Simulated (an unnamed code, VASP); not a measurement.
# ZrSn: results and run times by method

The system is a crystal of composition ZrSn. A relaxation of cell and atoms at the r²SCAN level (2 atoms, 6×6×6 k mesh) needed 14 s in the unnamed code, on 1 thread of an AMD EPYC 7R13 (Zen 3).

Starting cell: 2 atoms, space group Fm-3m, edges of 3.652 Å, angles of 60°, 17.22 Å³ per atom. Relaxation of cell and atoms, run with the unnamed code. Settings: plane waves to 500 eV with PAW; a 6×6×6 k mesh; no spin polarisation. r²SCAN took 14 s on 1 thread of an AMD EPYC 7R13 (Zen 3). Result: relaxed volume 24.92 Å³/atom, no gap.

Another cell: 2 atoms, space group Fm-3m, edges of 4.046 Å, angles of 60°, 23.41 Å³ per atom. Single point, computed with VASP 6.6.1. Settings: plane waves to 500 eV with PAW (Sn_d, Zr_sv); a 6×6×6 k mesh; no spin polarisation; LDA. Result: no gap, pressure 0.2 GPa.

The r²SCAN run was launched with `dft run input.yaml --threads 1 --pin off --max-ram 2560MiB --backend cpu --events-out ev --progress --plain --runs-dir out`.

Times are wall-clock times, each measured once on a shared host, where other jobs can slow it. The times of the unnamed code are those of a development build of December 2026. Results belong to these settings; their convergence is not shown here.
